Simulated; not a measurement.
# The cost of calculations on CH6FSi2

CH6FSi2 (SMILES F[SiH2][CH][SiH3]) has 10 atoms, and is taken here as neutral and with spin multiplicity 2. A run at the r²SCAN-D4/def2-SVP level (94 basis functions) needed 2.8 s, on 2 threads of an Arm Neoverse V1. Every run below took under ten seconds.

Neighbour distances: Si–F 1.62 Å, Si–C 1.85 to 1.86 Å, Si–H 1.46 to 1.47 Å, C–H 1.08 Å. Single points, computed with an electronic-structure code. Settings: unrestricted. Each one ran with 2 threads of an Arm Neoverse V1.
- r²SCAN-D4 (def2-SVP, 94 functions; no search from other starts): 2.8 s; energy −720.12401 hartree
- HF (STO-3G, 34 functions): 0.16 s; energy −710.12671 hartree

No ratio is drawn from the two times, since the runs differ in settings.

The r²SCAN-D4/def2-SVP run was launched with `dft run input.yaml --threads 2 --pin off --max-ram 4350MiB --events-out events.jsonl --progress --plain --runs-dir runs`.

Times are wall-clock times, each measured once on a host shared with other jobs, which makes it rough. The program was a development build of December 2026, and later builds may differ in speed. Unless noted, its times include a search for a lower state from other starts. The results hold for the settings shown, and need not be converged.
